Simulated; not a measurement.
# How long does CCSD(T) take for Li6?

Li6 has 6 atoms, and is taken here as neutral and with spin multiplicity 5, which need not be its ground state. A run at the CCSD(T)/def2-TZVPP level (114 basis functions) took 8.5 s, on 4 threads of an Intel Xeon Platinum 8581C (Emerald Rapids), building on an earlier run.

Neighbour distances: Li–Li 2.84 to 3.17 Å. Single points, computed with an electronic-structure code. Settings: unrestricted; no search from other starts; started from an earlier run. Hardware for each run: 4 threads of an Intel Xeon Platinum 8581C (Emerald Rapids).

| Method | Basis | Energy (hartree) | Correlation energy (hartree) | Wall time | Notes |
| --- | --- | --- | --- | --- | --- |
| LDA | def2-TZVP (84 functions) | −44.22803 | – | 0.45 s |  |
| PBE | def2-TZVP (84 functions) | −44.91875 | – | 0.75 s |  |
| r²SCAN | def2-TZVP (84 functions) | −45.02590 | – | 1.4 s |  |
| HF | def2-TZVP (84 functions) | −44.64872 | – | 0.35 s |  |
| r²SCAN0 | def2-TZVP (84 functions) | −45.02168 | – | 1.4 s |  |
| ωB97M-V | def2-TZVP (84 functions) | −44.96119 | – | 2.4 s |  |
| ωB97X-V | def2-TZVP (84 functions) | −44.99449 | – | 6.5 s |  |
| MP2 | def2-TZVP (84 functions) | −44.87290 | −0.22417 | 0.25 s | no frozen orbitals |
| RPA@PBE | def2-TZVP (84 functions) | −45.15370 | −0.52201 | 0.95 s | no frozen orbitals |
| CCSD(T) | def2-TZVPP (114 functions) | −44.94840 | −0.28991 | 8.5 s | no frozen orbitals |

No ratio to PBE/def2-TZVP is drawn for the higher levels, because of different settings or a start from an earlier run. The T1 diagnostic reaches 0.072, so coupled cluster is less dependable here than usual.

The CCSD(T)/def2-TZVPP run was launched with `dft run in.yaml --threads 4 --pin off --events-out ev --progress --plain --max-ram 3916MiB`.

Each time is the wall time of a single run on a host shared with other jobs, which makes it rough. The times of the program are those of a development build of December 2026. Results belong to these settings; their convergence is not shown here.
